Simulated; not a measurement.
# The cost of calculations on C5H4N2O2

C5H4N2O2 (SMILES O=C(O)c1cncnc1) has 13 atoms, and is taken here as neutral and with spin multiplicity 1. A run at the CCSD(T)/def2-SVP level (146 basis functions) finished in 48 s, on 4 threads of an Arm Neoverse V1.

Neighbour distances include: C–O 1.20 to 1.34 Å, C–N 1.33 Å, C–C 1.40 to 1.48 Å, O–H 0.97 Å. Single points, computed with an electronic-structure code. Hardware for each run: 4 threads of an Arm Neoverse V1.
- MP2 (def2-TZVPP, 335 functions; 9 frozen orbitals): 11 s; energy −452.10176 hartree, correlation energy −1.61270 hartree
- CCSD(T) (def2-SVP, 146 functions; 9 frozen orbitals): 48 s; energy −451.35841 hartree, correlation energy −1.39085 hartree

No ratio is drawn from the two times, since the runs differ in settings.

Another geometry was used too. Neighbour distances include: C–O 1.20 to 1.34 Å, C–N 1.32 Å, C–C 1.40 to 1.48 Å, O–H 0.97 Å. Single point, computed with an electronic-structure code. Settings: def2-SVP (146 functions); no search from other starts. r²SCAN-D4 took 2.1 s on 4 threads of an Arm Neoverse V1. Result: energy −452.32589 hartree.

The CCSD(T)/def2-SVP run was launched with `dft run input.yaml --threads 4 --pin off --max-ram 7830MiB --events-out events.jsonl --progress --plain --runs-dir runs`.

Times are wall-clock times, each measured once on a shared host, where other jobs can slow it. The program was a development build of December 2026, and later builds may differ in speed. Unless noted, its times include a search for a lower state from other starts. The results hold for the settings shown, and need not be converged.
